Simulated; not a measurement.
# LiGeNHOCl at 3 levels of theory: results, times and hardware

LiGeNHOCl has 6 atoms, and is taken here as neutral and with spin multiplicity 1. A run at the CCSD(T)/def2-SVP level (92 basis functions) finished in 11 s, on 1 thread of an Arm Neoverse V1. Every run below took under a minute.

Neighbour distances include: Ge–Cl 2.14 Å, Ge–O 1.68 Å, Ge–N 1.73 Å, Li–Ge 2.37 Å. Single points, run with an electronic-structure code. Each run used 1 thread of an Arm Neoverse V1.

| Method | Basis | Energy (hartree) | Correlation energy (hartree) | HOMO–LUMO gap (eV) | Dipole (D) | Wall time | Notes |
| --- | --- | --- | --- | --- | --- | --- | --- |
| PBE0 | def2-TZVPD (203 functions) | −2674.89679 | – | 5.43 | 3.47 | 16 s | also forces |
| MP2 | def2-TZVPP (185 functions) | −2673.29164 | −0.92912 | – | – | 7.2 s | 16 frozen orbitals |
| CCSD(T) | def2-SVP (92 functions) | −2672.51823 | −0.75491 | – | – | 11 s | 16 frozen orbitals |

No ratio to PBE0/def2-TZVPD is drawn for MP2/def2-TZVPP or CCSD(T)/def2-SVP, since the runs differ in settings.

The CCSD(T)/def2-SVP run was launched with `dft run input.yaml --threads 1 --pin off --max-ram 2610MiB --events-out events.jsonl --progress --plain --runs-dir runs`.

Times are wall-clock times, each measured once on a host shared with other jobs, which makes it rough. The times of the program are those of a development build of December 2026. Unless noted, its times include a search for a lower state from other starts. The results hold for the settings shown, and need not be converged.
